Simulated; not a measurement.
# How long does CCSD(T) take for CH6FSi2?

CH6FSi2 (SMILES F[SiH2]C[SiH2-]) has 10 atoms, and is taken here with a charge of −1 and with spin multiplicity 1. A run at the CCSD(T)/def2-SVPD level (139 basis functions) finished in 20 s, on 2 threads of an Arm Neoverse V2. Every run below took under a minute.

Neighbour distances: Si–F 1.72 Å, Si–C 1.84 to 2.02 Å, Si–H 1.50 to 1.57 Å, C–H 1.11 Å. Single points, computed with an electronic-structure code. Hardware for each run: 2 threads of an Arm Neoverse V2.
- PBE0 (def2-TZVPD, 217 functions; also forces): 6.6 s; energy −720.30400 hartree, HOMO–LUMO gap 4.34 eV
- MP2 (def2-TZVPPD, 275 functions; 12 frozen orbitals): 7.5 s; energy −719.49552 hartree, correlation energy −0.70475 hartree
- CCSD(T) (def2-SVPD, 139 functions; 12 frozen orbitals): 20 s; energy −719.07586 hartree, correlation energy −0.65134 hartree

No ratio to PBE0/def2-TZVPD is drawn for MP2/def2-TZVPPD or CCSD(T)/def2-SVPD, since the runs differ in settings.

Another geometry was used too. Neighbour distances: Si–F 1.66 Å, Si–C 1.86 to 1.94 Å, Si–H 1.47 to 1.49 Å, C–H 1.10 Å. Single point, run with an electronic-structure code. Settings: def2-SVPD (139 functions); no search from other starts. r²SCAN-D4 took 2.6 s on 2 threads of an Arm Neoverse V2. Result: energy −720.20852 hartree.

The CCSD(T)/def2-SVPD run was launched with `dft run input.yaml --threads 2 --pin off --max-ram 4350MiB --events-out events.jsonl --progress --plain --runs-dir runs`.

Times are wall-clock times, each measured once on a shared host, where other jobs can slow it. The times of the program are those of a development build of December 2026. Unless noted, its times include a search for a lower state from other starts. The results hold for the settings shown, and need not be converged.
